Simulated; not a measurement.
# Timings for C2H7InO3: HF and r²SCAN

C2H7InO3 has 13 atoms, and is taken here as neutral and with spin multiplicity 1. A run at the r²SCAN-D4/def2-SVP level (131 basis functions) took 5.7 s, on 2 threads of an Intel Xeon at 2.5 GHz (Skylake/Cascade Lake).

Neighbour distances include: In–O 1.98 to 2.55 Å, In–C 2.22 Å, C–O 1.38 to 1.43 Å, C–C 1.51 Å. Single points, run with an electronic-structure code. Hardware for each run: 2 threads of an Intel Xeon at 2.5 GHz (Skylake/Cascade Lake).
- r²SCAN-D4 (def2-SVP, 131 functions; no search from other starts; core potential): 5.7 s; energy −495.91041 hartree
- HF (STO-3G, 59 functions): 2.2 s; energy −5983.29781 hartree

No ratio is drawn from the two times, since the runs differ in settings.

The r²SCAN-D4/def2-SVP run was launched with `dft run input.yaml --threads 2 --pin off --max-ram 4350MiB --events-out events.jsonl --progress --plain --runs-dir runs`.

Times are wall-clock times, each measured once on a host shared with other jobs, which makes it rough. The program was a development build of December 2026, and later builds may differ in speed. Unless noted, its times include a search for a lower state from other starts. Results belong to these settings; their convergence is not shown here.
